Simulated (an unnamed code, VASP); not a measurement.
# Cu2O at 2 levels of theory: results, times and hardware

The system is a periodic cell of composition Cu2O. A run at the HSE06 level (48 atoms, 1×1×1 k mesh) needed 13 min in VASP, on one NVIDIA H100 GPU and 4 MPI ranks on an AMD EPYC 7R13 (Zen 3).

Cell: 48 atoms, space group Pn-3m, edges of 8.445 Å, angles of 90°, 12.55 Å³ per atom. Single point, run with VASP 6.6.1. Settings: plane waves to 520 eV with PAW (Cu, O); a 1×1×1 k mesh; no spin polarisation. HSE06 (PRECFOCK = Fast) took 13 min on one NVIDIA H100 GPU and 4 MPI ranks on an AMD EPYC 7R13 (Zen 3). Result: gap 2.18 eV, pressure 7.8 GPa.

The time of HSE06 includes a first step with PBE, which took 2.8 min. A busy host probably lengthened the run of HSE06.

Another cell: 48 atoms, space group Pn-3m, edges of 8.596 Å, angles of 90°, 13.23 Å³ per atom. Single point with forces and stress, computed with the unnamed code. Settings: plane waves to 420 eV with PAW; a 2×2×2 shifted k mesh; no spin polarisation. PBE result: gap 0.99 eV, pressure −0.1 GPa.

Each step of the HSE06 run was launched with `mpirun -np 4 vasp_gam > vasp.out`.

Each time is the wall time of a single run on a shared host, where other jobs can slow it. Other jobs may have used the GPU too. Gaps are read on the k mesh, which can miss the band edges. The 1×1×1 mesh is coarse, and a denser one would cost more. The results hold for the settings shown, and need not be converged.
